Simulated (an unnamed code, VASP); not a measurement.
The cost of calculations on ZrO

The system is a crystal of composition ZrO. A run at the HSE06 level (2 atoms, 5×5×5 k mesh) finished in 32 s in the unnamed code, on one NVIDIA H100 GPU and 2 threads of an AMD EPYC 7R13 (Zen 3).

Cell: 2 atoms, space group Cmmm, edges of 3.443, 3.443 and 2.620 Å, angles of 90°, 90° and 115.9°, 13.97 Å³ per atom. Single points with forces and stress, computed with the unnamed code.

Method    Basis                           k mesh  Gap (eV)  Pressure (GPa)  Wall time  Hardware                                                 Notes
PBE       PAW, 420 eV                     9×9×10  none      61.8            4.9 s      2 threads, Intel Xeon at 2.5 GHz (Skylake/Cascade Lake)  no spin polarisation; also fields on a grid
r²SCAN    PAW, 500 eV                     9×9×10  none      61.3            13 s       2 threads, Intel Xeon at 2.5 GHz (Skylake/Cascade Lake)  no spin polarisation; also bands on a path and band characters
HF        PAW, 420 eV                     5×5×5   none      69.5            11 s       1 × NVIDIA H100 + 2 threads, AMD EPYC 7R13 (Zen 3)       no spin polarisation
HSE06     PAW, 420 eV                     5×5×5   none      59.9            32 s       1 × NVIDIA H100 + 2 threads, AMD EPYC 7R13 (Zen 3)       no spin polarisation; also bands on a path
PBE0+SOC  fully relativistic PAW, 420 eV  4×4×4   none      56.6            52 s       1 × NVIDIA H100 + 2 threads, AMD EPYC 7R13 (Zen 3)       noncollinear spin
PBEsol0   PAW, 420 eV                     5×5×5   none      54.6            13 s       1 × NVIDIA H100 + 2 threads, AMD EPYC 7R13 (Zen 3)       no spin polarisation

No ratio to PBE is drawn for the higher levels, since the runs differ in hardware or settings.

The starting cell is the same as above. Relaxations of cell and atoms, run with VASP 6.6.1. Settings: plane waves to 600 eV with PAW (O, Zr_sv); a 9×9×10 k mesh; no spin polarisation.

Method         Relaxed volume (Å³/atom)  Gap (eV)
PBE            15.11                     none
r²SCAN-D3(BJ)  14.77                     none

The cell relaxes to 14.77 Å³ per atom with r²SCAN-D3(BJ), against 15.11 with PBE.

The starting cell is the same as at the start above. Relaxations of cell and atoms, run with the unnamed code. Settings: plane waves to 420 eV with PAW; no spin polarisation.

Method  k mesh  Relaxed volume (Å³/atom)  Gap (eV)  Wall time  Hardware
PBE     9×9×10  15.24                     none      76 s       2 threads, Intel Xeon at 2.5 GHz (Skylake/Cascade Lake)
HSE06   5×5×5   15.18                     none      5.5 min    1 × NVIDIA H100 + 2 threads, AMD EPYC 7R13 (Zen 3)

No cost ratio is given, since the runs differ in hardware and settings.

The r²SCAN-D3(BJ) run was launched with:
    mpirun -np 1 vasp_std > vasp.out

Times are wall-clock times, each measured once on a host shared with other jobs, which makes it rough. Other jobs may have used the GPU too. The unnamed code was a development build of December 2026, and later builds may differ in speed. With spin, its times can include a search for a lower state. The 4×4×4 and 5×5×5 meshes are coarse, and a denser one would cost more. The results hold for the settings shown, and need not be converged.
